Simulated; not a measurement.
# Timings for LaCo2P2: PBE, r²SCAN and more

The system is a crystal of composition LaCo2P2. A relaxation of cell and atoms at the r²SCAN level (5 atoms, 14×14×14 k mesh) needed 3.0 min, on 8 threads of an Arm Neoverse V2. Every run below took under ten minutes.

Starting cell: 5 atoms, space group I4/mmm, edges of 6.128 Å, angles of 143.9°, 143.9° and 52°, 15.91 Å³ per atom. Relaxations of cell and atoms, run with an electronic-structure code. Further output: populations. Settings: spin-polarised.

| Method | Basis | k mesh | Relaxed volume (Å³/atom) | Gap (eV) | Net moment (μB) | Wall time | Hardware | Notes |
| --- | --- | --- | --- | --- | --- | --- | --- | --- |
| PBE | PAW, 420 eV | 14×14×14 | 16.02 | none | 0.92 | 3.2 min | 4 threads, Intel Xeon Platinum 8488C (Sapphire Rapids) |  |
| PBEsol | PAW, 420 eV | 18×18×18 | 15.39 | none | 0.62 | 7.5 min | 2 threads, AMD EPYC 9R45 (Zen 5) | also fields on a grid |
| r²SCAN | PAW, 500 eV | 14×14×14 | 15.93 | none | 1.30 | 3.0 min | 8 threads, Arm Neoverse V2 |  |

No ratio to PBE is drawn for r²SCAN, since the runs differ in hardware and settings.

The r²SCAN run was launched with `dft run input.yaml --threads 8 --pin off --max-ram 20480MiB --backend cpu --events-out ev --progress --plain --runs-dir out`.

Times are wall-clock times, each measured once on a shared host, where other jobs can slow it. The times of the program are those of a development build of December 2026. With spin, its times can include a search for a lower state. Some runs may not have reached the lowest state. The results hold for the settings shown, and need not be converged.
